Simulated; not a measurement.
How long does PBE0 take for Cu2F2?

Cu2F2 has 4 atoms, and is taken here with a charge of −1 and with spin multiplicity 2. A run at the PBE0-D4/def2-TZVPD level (176 basis functions) finished in 6.5 s, on 4 threads of an Arm Neoverse V2, building on an earlier run. Every run below took under ten seconds.

Neighbour distances: Cu–Cu 2.37 Å, Cu–F 1.96 Å. Single points, computed with an electronic-structure code. Settings: def2-TZVPD (176 functions); unrestricted; no search from other starts; started from an earlier run. Each run used 4 threads of an Arm Neoverse V2.

Method     Energy (hartree)  Wall time
PBE-D4     −3480.25606       3.4 s
r²SCAN-D4  −3480.81646       8.5 s
PBE0-D4    −3480.23173       6.5 s

No ratio to PBE-D4 is drawn for r²SCAN-D4 or PBE0-D4, because of a start from an earlier run. The highest filled level lies above zero in at least one run, where the extra charge is then held only by the finite basis.

The PBE0-D4 run was launched with:
    dft run in.yaml --threads 4 --pin off --events-out ev --progress --plain --max-ram 3916MiB

Each time is the wall time of a single run on a host shared with other jobs, which makes it rough. The program was a development build of December 2026, and later builds may differ in speed. The results hold for the settings shown, and need not be converged.
